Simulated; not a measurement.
FeTl2 at 2 levels of theory: results, times and hardware

The system is a crystal of composition FeTl2. A run at the r²SCAN level (6 atoms, 6×6×6 k mesh) took 70 s, on 1 thread of an Intel Xeon 6975P-C (Granite Rapids).

Cell: 6 atoms, space group Fddd, edges of 6.279, 5.273 and 4.902 Å, angles of 76.1°, 54.6° and 49.3°, 16.29 Å³ per atom. Single point with forces, stress and populations, computed with an electronic-structure code. Settings: plane waves to 500 eV with PAW; a 6×6×6 k mesh; spin-polarised. r²SCAN took 70 s on 1 thread of an Intel Xeon 6975P-C (Granite Rapids). Result: no gap, pressure 36.8 GPa, largest force 0.465 eV/Å, net moment 4.69 μB.

Another cell: 6 atoms, space group Fddd, edges of 6.326, 5.305 and 4.944 Å, angles of 76.1°, 54.5° and 49.4°, 16.65 Å³ per atom. Single point with forces, stress and populations, run with an electronic-structure code. Settings: plane waves to 420 eV with PAW; a 6×6×6 k mesh; spin-polarised. PBE took 43 s on 1 thread of an Intel Xeon Platinum 8488C (Sapphire Rapids). Result: no gap, pressure 30.9 GPa, largest force 0.504 eV/Å, net moment 3.65 μB.

The forces show that the atoms are well away from equilibrium.

The r²SCAN run was launched with:
    dft run input.yaml --threads 1 --pin off --max-ram 2560MiB --backend cpu --events-out ev --progress --plain --runs-dir out

Each time is the wall time of a single run on a shared host, where other jobs can slow it. The program was a development build of December 2026, and later builds may differ in speed. Some runs may not have reached the lowest state. Results belong to these settings; their convergence is not shown here.
